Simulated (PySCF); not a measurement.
[The picture that belongs here is missing.]

H4O2, SMILES `O.O`. Average local ionisation energy on the surface of electron density 0.001 a.u. (back view left, front view right).

Computed with PySCF, HF/6-311+G**, geometry: GFN2-xTB.

The calculation's input:

```python
import numpy as np
from pyscf import gto, scf, dft
from pyscf.scf import atom_ks, atom_hf
from scipy.linalg import block_diag

def solve(mol, dm0=None, hcore=None):
    mf = scf.UHF(mol) if mol.spin else scf.RHF(mol)
    mf = mf.density_fit(auxbasis='def2-universal-jkfit')
    mf.conv_tol, mf.max_cycle = 1e-9, 80
    if hcore is not None:
        mf.get_hcore = lambda *args: hcore
    mf.kernel(dm0)
    if not mf.converged:
        mf = mf.newton().run(mf.mo_coeff, mf.mo_occ, max_cycle=30)
    assert mf.converged, 'SCF not converged'
    return mf

mol = gto.M(atom='''
O      1.46347     0.00260    -0.12036
H      1.91336    -0.01618     0.72552
H      0.51491    -0.00112     0.07704
O     -1.36249    -0.00227     0.11778
H     -1.61806    -0.76548    -0.40532
H     -1.61805     0.78014    -0.37658
''', basis='6-311+g**', charge=0, spin=0, verbose=4)
mf = solve(mol)
mf.analyze()
# spherically averaged free atoms, for the promolecule
atm = scf.atom_hf.get_atm_nrhf(mol)
pro = block_diag(*[(atm[a[0]][2] * atm[a[0]][3]) @ atm[a[0]][2].T for a in mol._atom])
np.savez('result.npz', e=mf.e_tot, c=mf.mo_coeff, occ=mf.mo_occ, eps=mf.mo_energy, pro=pro, dip=mf.dip_moment(verbose=0), s2=mf.spin_square()[0])
```

Launched as:

```sh
OMP_NUM_THREADS=1 python input.py
```

2.9 s on 1 thread of Intel(R) Xeon(R) Processor @ 2.30GHz, with other jobs on the host, peak memory 0.25 GiB

Where are the most loosely bound electrons on this surface?

Answer. The lowest value is 13.9 eV, 1.9 Å from O1. Further minima: 15.5 eV, 1.9 Å from O4; 16.6 eV, 1.8 Å from H6 and likewise at its equivalents. For comparison, the highest occupied orbital lies at −13.1 eV.

What volume does the surface enclose, and what is the dipole moment?

Answer. About 54 Å³; the dipole moment is 2.4 D.
